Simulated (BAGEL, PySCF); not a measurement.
# Timings for CH5BClP: PBE, G₀W₀@SVWN5 and more

CH5BClP (SMILES CB(P)Cl) has 9 atoms, and is taken here as neutral and with spin multiplicity 1. A run at the G₀W₀@SVWN5/def2-TZVP level (166 basis functions) took 48 s in PySCF, on 1 thread of an Arm Neoverse V1. Every run below took under a minute.

Neighbour distances include: B–Cl 1.71 Å, B–P 1.90 Å, B–C 1.58 Å, P–H 1.38 Å. Single points, run with PySCF 2.14.0. Each run used 1 thread of an Arm Neoverse V1.
- PBE (6-311G**, 118 functions): 21 s; energy −867.14265 hartree, HOMO–LUMO gap 4.11 eV, dipole 1.35 D
- G₀W₀@SVWN5 (def2-TZVP, 166 functions): 48 s; HOMO–LUMO gap 9.31 eV

No ratio is drawn from the two times, since the runs differ in settings. The GW gap is that between quasiparticle levels.

The geometry is the same as above. Single points, computed with BAGEL 1.2.2. Settings: cc-pVDZ (89 functions); density fitting with qzvpp-jkfit. Each one ran with 1 thread of an Arm Neoverse V1.
- HF: 1.6 s; energy −865.75585 hartree, HOMO–LUMO gap 12.51 eV, dipole 1.43 D
- B3LYP: 9.3 s; energy −867.60083 hartree, HOMO–LUMO gap 5.81 eV, dipole 1.20 D

No cost ratio is given, because of a very short run.

The G₀W₀@SVWN5/def2-TZVP run was launched with `OMP_NUM_THREADS=1 python calc.py`.

Times are wall-clock times, each measured once on a shared host, where other jobs can slow it. Results belong to these settings; their convergence is not shown here.
